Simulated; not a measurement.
# Timings for InH3Se3: PBE, CCSD(T) and more

InH3Se3 has 7 atoms, and is taken here with a charge of +1 and with spin multiplicity 2. A run at the CCSD(T)/def2-TZVPP level (236 basis functions) needed 25 s, on one NVIDIA H100 GPU and 2 threads of an AMD EPYC 7R13 (Zen 3).

Neighbour distances: In–Se 2.50 Å, Se–H 1.47 Å. Single points, computed with an electronic-structure code. Settings: unrestricted; core potential.

| Method | Basis | Energy (hartree) | Correlation energy (hartree) | Wall time | Hardware | Notes |
| --- | --- | --- | --- | --- | --- | --- |
| PBE-D4 | def2-TZVPP (236 functions) | −7395.33865 | – | 73 s | 2 threads, AMD EPYC 7R13 (Zen 3) |  |
| r²SCAN-D4 | def2-TZVPP (236 functions) | −7396.44714 | – | 2.4 min | 2 threads, AMD EPYC 7R13 (Zen 3) |  |
| B3LYP-D4 | def2-TZVPP (236 functions) | −7396.58769 | – | 2.8 min | 2 threads, AMD EPYC 7R13 (Zen 3) |  |
| PBE0-D4 | def2-TZVPP (236 functions) | −7395.55379 | – | 3.2 min | 2 threads, AMD EPYC 7R13 (Zen 3) |  |
| ωB97M-V | def2-TZVPP (236 functions) | −7395.92043 | – | 5.0 min | 2 threads, AMD EPYC 7R13 (Zen 3) |  |
| B2PLYP | def2-TZVPP (236 functions) | −7395.03895 | – | 2.8 min | 2 threads, AMD EPYC 7R13 (Zen 3) | 31 frozen orbitals |
| MP2 | def2-QZVPP (439 functions) | −7392.61540 | −2.15875 | 17 s | 1 × NVIDIA H100 + 2 threads, AMD EPYC 7R13 (Zen 3) | 31 frozen orbitals |
| CCSD(T) | def2-TZVPP (236 functions) | −7391.43489 | −1.12164 | 25 s | 1 × NVIDIA H100 + 2 threads, AMD EPYC 7R13 (Zen 3) | 31 frozen orbitals |

No ratio to PBE-D4/def2-TZVPP is drawn for the higher levels, because of different hardware or settings or searches for a lower state.

The CCSD(T)/def2-TZVPP run was launched with `dft run in.yaml --threads 2 --pin off --events-out ev --progress --plain --max-ram 20480MiB --backend cuda --devices 0, --max-vram 18GiB`.

Times are wall-clock times, each measured once on a shared host, where other jobs can slow it. Other jobs may have used the GPU too. The program was a development build of December 2026, and later builds may differ in speed. Unless noted, its times include a search for a lower state from other starts. Results belong to these settings; their convergence is not shown here.
